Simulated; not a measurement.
# The cost of calculations on C2H2BS

C2H2BS has 6 atoms, and is taken here with a charge of −1 and with spin multiplicity 1. A run at the CCSD(T)/def2-TZVPPD level (196 basis functions) finished in 21 s, on 2 threads of an Intel Xeon Platinum 8559C (Emerald Rapids). Every run below took under a minute.

Neighbour distances: C–S 1.94 Å, B–S 1.97 Å, B–C 1.44 Å, C–H 1.08 Å. Single points, run with an electronic-structure code. Settings: def2-TZVPPD (196 functions). Hardware for each run: 2 threads of an Intel Xeon Platinum 8559C (Emerald Rapids).

| Method | Energy (hartree) | Correlation energy (hartree) | HOMO–LUMO gap (eV) | Wall time | Notes |
| --- | --- | --- | --- | --- | --- |
| PBE-D4 | −500.09266 | – | – | 1.8 s |  |
| r²SCAN-D4 | −500.30396 | – | – | 3.1 s |  |
| B3LYP-D4 | −500.42249 | – | – | 3.1 s |  |
| PBE0-D4 | −500.12617 | – | 3.61 | 3.0 s |  |
| ωB97M-V | −500.32866 | – | – | 8.5 s |  |
| CCSD(T) | −499.67551 | −0.67262 | – | 21 s | 8 frozen orbitals |

On like hardware and at like settings, r²SCAN-D4 took about 1.7 times as long as PBE-D4, ωB97M-V about 4.7 times and CCSD(T) about 11 times.

The CCSD(T) run was launched with `dft run in.yaml --threads 2 --pin off --events-out ev --progress --plain --max-ram 4352MiB`.

Each time is the wall time of a single run on a shared host, where other jobs can slow it. The program was a development build of December 2026, and later builds may differ in speed. Unless noted, its times include a search for a lower state from other starts. The results hold for the settings shown, and need not be converged.
